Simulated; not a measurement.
# The cost of calculations on Si2AsNH10

Si2AsNH10 has 14 atoms, and is taken here as neutral and with spin multiplicity 1. A run at the CCSD(T)/def2-TZVPP level (303 basis functions) took 4.4 min, on 8 threads of an Arm Neoverse V1. Every run below took under five minutes.

Neighbour distances include: Si–As 2.37 Å, Si–Si 2.34 Å, As–H 1.52 Å, Si–H 1.49 Å. No bond of normal length joins Si2AsH7 and NH3, which come within 2.68 Å. The geometry need not be a minimum. Single points, computed with an electronic-structure code. Each run used 8 threads of an Arm Neoverse V1.

| Method | Basis | Energy (hartree) | Correlation energy (hartree) | HOMO–LUMO gap (eV) | Wall time | Notes |
| --- | --- | --- | --- | --- | --- | --- |
| BLYP-D4 | def2-TZVPP (303 functions) | −2875.69297 | – | – | 1.9 s |  |
| PBE-D4 | def2-TZVPP (303 functions) | −2874.95739 | – | – | 1.9 s |  |
| B97M-V | def2-TZVPP (303 functions) | −2875.10148 | – | – | 7.5 s |  |
| r²SCAN-D4 | def2-TZVPP (303 functions) | −2875.57369 | – | – | 3.8 s |  |
| HF | STO-3G (51 functions) | −2840.04109 | – | – | 0.15 s |  |
| B3LYP-D4 | def2-TZVPP (303 functions) | −2875.78537 | – | – | 2.7 s |  |
| PBE0-D4 | def2-TZVPP (303 functions) | −2875.09114 | – | 7.12 | 3.2 s |  |
| ωB97M-V | def2-TZVPP (303 functions) | −2875.44514 | – | – | 8.0 s |  |
| B2PLYP | def2-TZVPP (303 functions) | −2874.99610 | – | – | 5.5 s | 20 frozen orbitals |
| MP2 | def2-QZVPP (586 functions) | −2873.53822 | −1.09393 | – | 24 s | 20 frozen orbitals |
| RPA@PBE | def2-TZVPP (303 functions) | −2873.67136 | −1.36142 | – | 4.8 s | 20 frozen orbitals |
| CCSD(T) | def2-TZVPP (303 functions) | −2873.24925 | −0.87079 | – | 4.4 min | 20 frozen orbitals |

On like hardware and at like settings, B2PLYP/def2-TZVPP took about 3.0 times as long as PBE-D4/def2-TZVPP, RPA@PBE/def2-TZVPP about 2.6 times and CCSD(T)/def2-TZVPP about 140 times. No ratio to PBE-D4/def2-TZVPP is drawn for MP2/def2-QZVPP, since the runs differ in settings.

The CCSD(T)/def2-TZVPP run was launched with `dft run in.yaml --threads 8 --pin off --events-out ev --progress --plain --max-ram 19148MiB`.

Each time is the wall time of a single run on a host shared with other jobs, which makes it rough. The times of the program are those of a development build of December 2026. Unless noted, its times include a search for a lower state from other starts. Results belong to these settings; their convergence is not shown here.
